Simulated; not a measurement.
# LuPdIn2 at 2 levels of theory: results, times and hardware

The system is a crystal of composition LuPdIn2. A relaxation of cell and atoms at the r²SCAN level (8 atoms, 8×8×4 k mesh) needed 1.9 min, on 8 threads of an Arm Neoverse V2. Every run below took under five minutes.

Starting cell: 8 atoms, space group Cmcm, edges of 5.690, 5.690 and 7.740 Å, angles of 90°, 90° and 133.5°, 22.73 Å³ per atom. Relaxation of cell and atoms, computed with an electronic-structure code. Settings: plane waves to 500 eV with PAW; an 8×8×4 k mesh; no spin polarisation. r²SCAN took 1.9 min on 8 threads of an Arm Neoverse V2. Result: relaxed volume 21.36 Å³/atom, no gap.

Starting cell: 8 atoms, space group Cmcm, edges of 5.597, 5.597 and 7.661 Å, angles of 90°, 90° and 133.3°, 21.84 Å³ per atom. Relaxation of cell and atoms, run with an electronic-structure code. Further output: fields on a grid. Settings: plane waves to 420 eV with PAW; an 8×8×4 k mesh; no spin polarisation. PBEsol took 83 s on 8 threads of an Arm Neoverse V1. Result: relaxed volume 20.87 Å³/atom, no gap.

The r²SCAN run was launched with `dft run input.yaml --threads 8 --pin off --max-ram 14336MiB --backend cpu --events-out ev --progress --plain --runs-dir out`.

Each time is the wall time of a single run on a shared host, where other jobs can slow it. The times of the program are those of a development build of December 2026. Results belong to these settings; their convergence is not shown here.
